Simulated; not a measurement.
# PNH4O2 at 2 levels of theory: results, times and hardware

PNH4O2 (SMILES NP(O)O) has 8 atoms, and is taken here as neutral and with spin multiplicity 3, which need not be its ground state. A run at the B2GP-PLYP/6-31G* level (68 basis functions) took 17 s, on 2 threads of an AMD EPYC. Every run below took under a minute.

Neighbour distances: P–O 1.64 to 1.65 Å, P–N 1.69 Å, O–H 0.96 Å, N–H 1.01 to 1.02 Å. Single point, run with an electronic-structure code. Settings: def2-SVP (80 functions); unrestricted; no search from other starts. r²SCAN-D4 took 3.6 s on 2 threads of an Arm Neoverse V1. Result: energy −548.41022 hartree.

Another geometry was used too. Neighbour distances: P–O 1.64 Å, P–N 1.64 Å, O–H 1.06 to 1.09 Å, N–H 1.02 to 1.13 Å. The geometry need not be a minimum. Single point with forces, run with an electronic-structure code. Settings: 6-31G* (68 functions); unrestricted. B2GP-PLYP (8 frozen orbitals) took 17 s on 2 threads of an AMD EPYC. Result: energy −548.30985 hartree.

The B2GP-PLYP/6-31G* run was launched with `dft run in.yaml --threads 2 --pin off --events-out ev --progress --plain --max-ram 4352MiB`.

Times are wall-clock times, each measured once on a host shared with other jobs, which makes it rough. The times of the program are those of a development build of December 2026. Unless noted, its times include a search for a lower state from other starts. Results belong to these settings; their convergence is not shown here.
